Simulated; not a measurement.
The cost of calculations on C2H4InNO

C2H4InNO has 9 atoms, and is taken here as neutral and with spin multiplicity 1. A run at the CCSD(T)/def2-TZVPP level (230 basis functions) needed 2.3 min, on 4 threads of an AMD EPYC 7B13 (Zen 3). Every run below took under five minutes.

Neighbour distances include: In–N 2.21 Å, In–C 2.05 to 2.48 Å, C–O 1.35 Å, C–N 1.37 Å. Single points, computed with an electronic-structure code. Settings: core potential. Hardware for each run: 4 threads of an AMD EPYC 7B13 (Zen 3).

Method     Basis                       Energy (hartree)  Correlation energy (hartree)  HOMO–LUMO gap (eV)  Dipole (D)  Wall time  Notes
PBE-D4     def2-TZVPP (230 functions)  −398.53011        –                             2.37                1.78        2.2 s      also forces
r²SCAN-D4  def2-TZVPP (230 functions)  −398.72286        –                             2.81                1.89        3.7 s      also forces
B3LYP-D4   def2-TZVPP (230 functions)  −398.83792        –                             3.66                1.92        4.1 s      also forces
PBE0-D4    def2-TZVPP (230 functions)  −398.53019        –                             4.12                –           2.6 s
ωB97X-V    def2-TZVPP (230 functions)  −398.67046        –                             8.04                –           6.5 s
B2PLYP     def2-TZVPP (230 functions)  −398.38502        –                             –                   –           5.5 s      8 frozen orbitals
MP2        def2-QZVPP (430 functions)  −397.90911        −1.29363                      –                   –           26 s       8 frozen orbitals
CCSD(T)    def2-TZVPP (230 functions)  −397.70694        −1.10270                      –                   –           2.3 min    8 frozen orbitals

With matching settings and hardware, r²SCAN-D4/def2-TZVPP took about 1.7 times as long as PBE-D4/def2-TZVPP, and B3LYP-D4/def2-TZVPP about 1.9 times. No ratio to PBE-D4/def2-TZVPP is drawn for the other higher levels, since the runs differ in settings.

The CCSD(T)/def2-TZVPP run was launched with:
    dft run in.yaml --threads 4 --pin off --events-out ev --progress --plain --max-ram 10444MiB

Times are wall-clock times, each measured once on a host shared with other jobs, which makes it rough. The program was a development build of December 2026, and later builds may differ in speed. Unless noted, its times include a search for a lower state from other starts. The results hold for the settings shown, and need not be converged.
